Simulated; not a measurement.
# The cost of calculations on ThRh2Si2

The system is a crystal of composition ThRh2Si2. A run at the CAM-B3LYP level (5 atoms, 6×6×6 k mesh) needed 82 s, on 8 threads of an Arm Neoverse V1. Every run below took under five minutes.

Cell: 5 atoms, space group I4/mmm, edges of 5.800 Å, angles of 138.8°, 138.8° and 59.6°, 16.75 Å³ per atom. Single points with forces, stress and populations, run with an electronic-structure code. Settings: no spin polarisation. Each one ran with 8 threads of an Arm Neoverse V1.
- PBE (plane waves to 420 eV with PAW; 6×6×6 mesh; also fields on a grid): 1.4 s; no gap, pressure 5.1 GPa, largest force 0.040 eV/Å
- r²SCAN (plane waves to 500 eV with PAW; 4×4×4 mesh; also DOS and fields on a grid): 2.4 s; no gap, pressure 3.1 GPa, largest force 0.051 eV/Å
- CAM-B3LYP (plane waves to 420 eV with PAW; 6×6×6 mesh; also DOS): 82 s; no gap, pressure 3.3 GPa, largest force 0.348 eV/Å

No ratio to PBE is drawn for r²SCAN or CAM-B3LYP, since the runs differ in settings.

The starting cell is the same as above. Relaxations at fixed volume, computed with an electronic-structure code. Settings: an 8×8×8 k mesh; no spin polarisation. Each one ran with 8 threads of an Arm Neoverse V1.
- RPBE-D4 (plane waves to 420 eV with PAW): 5.1 s; no gap
- r²SCAN (plane waves to 500 eV with PAW): 13 s; no gap

No ratio is drawn from the two times, since the runs differ in settings.

The CAM-B3LYP run was launched with `dft run input.yaml --threads 8 --pin off --max-ram 12288MiB --backend cpu --events-out ev --progress --plain --runs-dir out`.

Each time is the wall time of a single run on a shared host, where other jobs can slow it. The program was a development build of December 2026, and later builds may differ in speed. The 4×4×4 mesh is coarse, and a denser one would cost more. The results hold for the settings shown, and need not be converged.
